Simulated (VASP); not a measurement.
# Si53P at 3 levels of theory: results, times and hardware

The system is a supercell of composition Si53P. A run at the HSE06 level (54 atoms, 1×1×1 k mesh) finished in 16 min in VASP, on one NVIDIA H100 GPU and 4 MPI ranks on an AMD EPYC 7R13 (Zen 3).

Cell: 54 atoms, edges of 11.521 Å, angles of 60°, 20.02 Å³ per atom. Single points with forces, stress and populations, computed with VASP 6.6.1. Settings: a 1×1×1 k mesh; spin-polarised; total moment held.

| Method | Basis | Pressure (GPa) | Largest force (eV/Å) | Net moment (μB) | Wall time | Hardware | Notes |
| --- | --- | --- | --- | --- | --- | --- | --- |
| PBE | PAW (P, Si), 400 eV | 3.6 | 0.008 | 1.00 | 6.1 min | 1 MPI rank, AMD EPYC (Zen 5) |  |
| r²SCAN | PAW (P, Si), 440 eV | 2.0 | 0.012 | 1.00 | 6.2 min | 1 × NVIDIA H100 + 4 MPI ranks, AMD EPYC 7R13 (Zen 3) | also field gradients |
| HSE06 | PAW (P, Si), 400 eV | 1.7 | 0.047 | 1.00 | 16 min | 1 × NVIDIA H100 + 4 MPI ranks, AMD EPYC 7R13 (Zen 3) | PRECFOCK = Fast; also field gradients |

No ratio to PBE is drawn for r²SCAN or HSE06, since the runs differ in hardware and settings. The times of r²SCAN and HSE06 include a first step with PBE, which took 3.1 min and 3.1 min.

Each step of the HSE06 run was launched with `mpirun -np 4 vasp_std > vasp.out`.

Times are wall-clock times, each measured once on a shared host, where other jobs can slow it. Other jobs may have used the GPU too. Results belong to these settings; their convergence is not shown here.
